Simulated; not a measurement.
AgBr: results and run times by method

The system is a crystal of composition AgBr. A run at the r²SCAN level (4 atoms, 8×8×6 k mesh) took 15 s, on 1 thread of an Intel Xeon 6975P-C (Granite Rapids), building on an earlier run. Every run below took under a minute.

Cell: 4 atoms, space group Fm-3m, edges of 4.130, 4.130 and 5.842 Å, angles of 90°, 24.91 Å³ per atom. Single points, run with an electronic-structure code. Settings: an 8×8×6 k mesh; no spin polarisation. Each one ran with 1 thread of an Intel Xeon 6975P-C (Granite Rapids).

Method  Basis        Gap (eV)  Pressure (GPa)  Wall time  Notes
PBE     PAW, 420 eV  0.69      0.0             37 s       also forces, stress, bands on a path, DOS, Bader charges, populations and fields on a grid
r²SCAN  PAW, 500 eV  1.29      –               15 s       started from an earlier run; also analysis of states

No cost ratio is given, since the runs differ in settings.

The r²SCAN run was launched with:
    dft run input.yaml --threads 1 --pin off --max-ram 2560MiB --backend cpu --events-out ev --progress --plain --runs-dir out

Times are wall-clock times, each measured once on a host shared with other jobs, which makes it rough. The times of the program are those of a development build of December 2026. Gaps are read on the k mesh, which can miss the band edges. The results hold for the settings shown, and need not be converged.
